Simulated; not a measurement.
# What PBE0 and CCSD(T) cost for C2H8BCaO

C2H8BCaO has 13 atoms, and is taken here with a charge of +1 and with spin multiplicity 1. A run at the CCSD(T)/def2-SVP level (120 basis functions) took 16 s, on 2 threads of an Arm Neoverse V2. Every run below took under a minute.

Neighbour distances include: Ca–O 2.34 Å, Ca–C 3.01 Å, Ca–B 3.11 Å, B–O 1.40 Å. Single points, run with an electronic-structure code. Hardware for each run: 2 threads of an Arm Neoverse V2.
- PBE0 (def2-TZVPD, 259 functions; also forces): 9.6 s; energy −858.19212 hartree, HOMO–LUMO gap 4.80 eV
- MP2 (def2-TZVPP, 272 functions; 9 frozen orbitals): 6.6 s; energy −857.53481 hartree, correlation energy −0.90058 hartree
- CCSD(T) (def2-SVP, 120 functions; 9 frozen orbitals): 16 s; energy −857.11041 hartree, correlation energy −0.76517 hartree

No ratio to PBE0/def2-TZVPD is drawn for MP2/def2-TZVPP or CCSD(T)/def2-SVP, since the runs differ in settings.

The CCSD(T)/def2-SVP run was launched with `dft run input.yaml --threads 2 --pin off --max-ram 4350MiB --events-out events.jsonl --progress --plain --runs-dir runs`.

Each time is the wall time of a single run on a host shared with other jobs, which makes it rough. The times of the program are those of a development build of December 2026. Unless noted, its times include a search for a lower state from other starts. Results belong to these settings; their convergence is not shown here.
